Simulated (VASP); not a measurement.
# The cost of calculations on Ga16N16Cl

The system is a supercell of composition Ga16N16Cl with a charge of −1 per cell. A run at the PBE0 level (33 atoms, 1×1×1 k mesh) needed 8.3 min in VASP, with 1 MPI rank on an AMD EPYC (Zen 5). Every run below took under ten minutes.

Cell: 33 atoms, edges of 6.437, 6.437 and 10.487 Å, angles of 90°, 90° and 120°, 11.40 Å³ per atom. Single points with forces and stress, run with VASP 6.6.1. Settings: plane waves to 520 eV with PAW (Cl, Ga_d, N); a 1×1×1 k mesh; no spin polarisation. Each run used 1 MPI rank on an AMD EPYC (Zen 5).
- PBE: 2.0 min; largest force 0.042 eV/Å
- PBE0 (PRECFOCK = Fast): 8.3 min; largest force 0.236 eV/Å

At the same numerical settings on the same kind of machine, PBE0 took about 4.2 times as long as PBE. The time of PBE0 includes a first step with PBE, which took 1.9 min.

Each step of the PBE0 run was launched with `mpirun -np 1 vasp_gam > vasp.out`.

Times are wall-clock times, each measured once on a shared host, where other jobs can slow it. The 1×1×1 mesh is coarse, and a denser one would cost more. Results belong to these settings; their convergence is not shown here.
